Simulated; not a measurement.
# V3Sn: results and run times by method

The system is a crystal of composition V3Sn. A run at the r²SCAN level (8 atoms, 7×7×8 k mesh) finished in 29 s, on 2 threads of an Arm Neoverse V1.

Cell: 8 atoms, space group P6_3/mmc, edges of 5.694, 5.694 and 4.555 Å, angles of 90°, 90° and 120°, 15.99 Å³ per atom. Single points with forces and stress, computed with an electronic-structure code.
- PBE (plane waves to 420 eV with PAW; 6×6×4 mesh; spin-polarised; also populations): 1.7 min on 1 thread of an Intel Xeon at 2.5 GHz (Skylake/Cascade Lake); no gap, pressure −5.4 GPa, largest force 1.278 eV/Å, net moment 0.00 μB
- PBEsol (plane waves to 420 eV with PAW; 9×9×8 mesh; spin-polarised; also Bader charges, populations and fields on a grid): 34 s on 2 threads of an AMD EPYC 9R45 (Zen 5); no gap, pressure −10.9 GPa, largest force 1.161 eV/Å, net moment 2.00 μB
- r²SCAN (plane waves to 500 eV with PAW (an earlier set); 7×7×8 mesh; no spin polarisation): 29 s on 2 threads of an Arm Neoverse V1; no gap, pressure −7.9 GPa, largest force 1.328 eV/Å

No ratio to PBE is drawn for r²SCAN, since the runs differ in hardware and settings. The forces show that the atoms are well away from equilibrium.

The r²SCAN run was launched with `dft run input.yaml --threads 2 --pin off --max-ram 5632MiB --backend cpu --events-out ev --progress --plain --runs-dir out`.

Each time is the wall time of a single run on a host shared with other jobs, which makes it rough. The times of the program are those of a development build of December 2026. With spin, its times can include a search for a lower state. Some runs may not have reached the lowest state. Results belong to these settings; their convergence is not shown here.
